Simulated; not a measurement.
# KTbS2: results and run times by method

The system is a crystal of composition KTbS2. A run at the r²SCAN level (4 atoms, 4×4×4 k mesh) finished in 33 s, on 4 threads of an Arm Neoverse V1.

Cell: 4 atoms, space group R-3m, edges of 7.650 Å, angles of 30.7°, 25.94 Å³ per atom. Single point with forces, stress, DOS, populations and fields on a grid, run with an electronic-structure code. Settings: plane waves to 500 eV with PAW; a 4×4×4 k mesh; no spin polarisation. r²SCAN took 33 s on 4 threads of an Arm Neoverse V1. Result: gap 0.86 eV, pressure 0.4 GPa, largest force 0.095 eV/Å.

Another cell: 4 atoms, space group R-3m, edges of 7.661 Å, angles of 30.7°, 25.94 Å³ per atom. Single point with forces, stress and fields on a grid, run with an electronic-structure code. Settings: plane waves to 420 eV with PAW; an 8×8×8 k mesh; no spin polarisation. PBE took 12 s on 2 threads of an Arm Neoverse V1. Result: no gap, pressure 0.5 GPa, largest force 0.189 eV/Å.

The r²SCAN run was launched with `dft run input.yaml --threads 4 --pin off --max-ram 6144MiB --backend cpu --events-out ev --progress --plain --runs-dir out`.

Times are wall-clock times, each measured once on a shared host, where other jobs can slow it. The times of the program are those of a development build of December 2026. Gaps are read on the k mesh, which can miss the band edges. Results belong to these settings; their convergence is not shown here.
